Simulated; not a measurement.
SiPH at 14 levels of theory: results, times and hardware

SiPH has 3 atoms, and is taken here with a charge of +1 and with spin multiplicity 2. A run at the CCSD(T)/def2-QZVPP level (170 basis functions) took 24 s, on 4 threads of an Arm Neoverse V2. Every run below took under five minutes.

Neighbour distances: Si–P 1.94 Å, Si–H 1.48 Å. Single points, run with an electronic-structure code.

Method               Basis                       Energy (hartree)  Correlation energy (hartree)  Wall time  Hardware                                            Notes
PBE                  6-31G (28 functions)        −630.64708        –                             3.6 s      1 thread, Intel Xeon at 2.5 GHz                     unrestricted
r²SCAN               6-31G (28 functions)        −630.89253        –                             4.2 s      1 thread, Intel Xeon at 2.5 GHz                     unrestricted
HF                   6-31G (28 functions)        −629.77283        –                             1.5 s      1 thread, Intel Xeon at 2.5 GHz                     unrestricted
B3LYP                6-31G (28 functions)        −630.98484        –                             2.9 s      1 thread, Intel Xeon at 2.5 GHz                     unrestricted
PBE0                 6-31G (28 functions)        −630.69219        –                             2.4 s      1 thread, Intel Xeon at 2.5 GHz                     unrestricted
ωB97M-V              6-31G (28 functions)        −630.90444        –                             8.5 s      1 thread, Intel Xeon at 2.5 GHz                     unrestricted
B2PLYP               6-31G (28 functions)        −630.66191        –                             2.4 s      1 thread, Intel Xeon at 2.5 GHz                     10 frozen orbitals; unrestricted
MP2                  aug-cc-pVDZ (63 functions)  −630.04393        −0.16221                      2.3 s      1 thread, Intel Xeon at 2.5 GHz                     10 frozen orbitals; unrestricted; no search from other starts
RPA@PBE              6-31G (28 functions)        −629.94228        −0.18918                      5.5 s      1 thread, Intel Xeon at 2.5 GHz                     10 frozen orbitals; unrestricted
FIC-NEVPT4(SD)(9,7)  STO-3G (19 functions)       −622.90049        –                             4.9 s      1 thread, Intel Xeon at 2.5 GHz                     frozen core; restricted open-shell
CCSD(T)              6-31G (28 functions)        −629.88743        −0.11460                      18 s       1 thread, Intel Xeon at 2.5 GHz                     10 frozen orbitals; unrestricted
CCSD(T)              def2-TZVPP (98 functions)   −630.14263        −0.24753                      15 s       1 × NVIDIA H100 + 2 threads, AMD EPYC 7R13 (Zen 3)  10 frozen orbitals; unrestricted
CCSD(T)              def2-QZVPP (170 functions)  −630.17420        −0.26110                      24 s       4 threads, Arm Neoverse V2                          10 frozen orbitals; unrestricted
CCSDT(Q)             6-31G (28 functions)        −629.88898        −0.11615                      27 s       1 thread, Intel Xeon at 2.5 GHz                     10 frozen orbitals; unrestricted
CCSDTQ               6-31G (28 functions)        −629.88902        −0.11618                      2.1 min    1 thread, Intel Xeon at 2.5 GHz                     10 frozen orbitals; unrestricted
full CI              6-31G (28 functions)        −629.88908        –                             3.9 min    1 thread, Intel Xeon at 2.5 GHz                     10 frozen orbitals; restricted open-shell

No ratio to PBE/6-31G is drawn for the higher levels, because of different hardware or settings or searches for a lower state. ⟨S²⟩ of the unrestricted determinant reaches 1.11, against 0.75 for a pure spin state. CCSDTQ/6-31G lies 1.59 millihartree below CCSD(T)/6-31G. The T1 diagnostic reaches 0.089, so coupled cluster is less dependable here than usual.

The CCSD(T)/def2-QZVPP run was launched with:
    dft run in.yaml --threads 4 --pin off --events-out ev --progress --plain --max-ram 9574MiB

Times are wall-clock times, each measured once on a shared host, where other jobs can slow it. Other jobs may have used the GPU too. The program was a development build of December 2026, and later builds may differ in speed. Unless noted, its times include a search for a lower state from other starts. Results belong to these settings; their convergence is not shown here.
